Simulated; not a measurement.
# The cost of calculations on Li4O2

Li4O2 has 6 atoms, and is taken here as neutral and with spin multiplicity 1. A run at the CCSD(T)/def2-TZVPP level (138 basis functions) finished in 15 s, on 4 threads of an Arm Neoverse V1, building on an earlier run.

Neighbour distances: Li–O 1.62 to 1.78 Å, Li–Li 2.05 Å. Single points, run with an electronic-structure code. Settings: no search from other starts; started from an earlier run. Each run used 4 threads of an Arm Neoverse V1.

| Method | Basis | Energy (hartree) | Correlation energy (hartree) | HOMO–LUMO gap (eV) | Dipole (D) | Wall time | Notes |
| --- | --- | --- | --- | --- | --- | --- | --- |
| BLYP-D4 | def2-TZVP (118 functions) | −180.76268 | – | 1.85 | – | 0.85 s |  |
| PBE-D4 | def2-TZVP (118 functions) | −180.52199 | – | 1.93 | 0.05 | 0.85 s | also forces |
| B97M-V | def2-TZVP (118 functions) | −180.81090 | – | 2.07 | – | 2.6 s |  |
| r²SCAN-D4 | def2-TZVP (118 functions) | −180.66993 | – | 2.53 | – | 1.4 s |  |
| HF | def2-TZVP (118 functions) | −179.72276 | – | 8.05 | – | 0.30 s |  |
| B3LYP-D4 | def2-TZVP (118 functions) | −180.80732 | – | 3.22 | – | 0.81 s |  |
| CAM-B3LYP-D4 | def2-TZVP (118 functions) | −180.68416 | – | 5.51 | – | 0.95 s |  |
| ωB97M-V | def2-TZVP (118 functions) | −180.69782 | – | 6.65 | – | 2.8 s |  |
| MP2 | def2-TZVP (118 functions) | −180.40814 | −0.68538 | – | – | 0.45 s | 2 frozen orbitals |
| RPA@PBE | def2-TZVP (118 functions) | −180.76062 | −1.07674 | – | – | 1.5 s | 2 frozen orbitals |
| CCSD(T) | def2-TZVPP (138 functions) | −180.44330 | −0.71882 | – | – | 15 s | 2 frozen orbitals |

No ratio to PBE-D4/def2-TZVP is drawn for the higher levels, since the runs differ in settings.

The CCSD(T)/def2-TZVPP run was launched with `dft run in.yaml --threads 4 --pin off --events-out ev --progress --plain --max-ram 3916MiB`.

Each time is the wall time of a single run on a host shared with other jobs, which makes it rough. The program was a development build of December 2026, and later builds may differ in speed. Results belong to these settings; their convergence is not shown here.
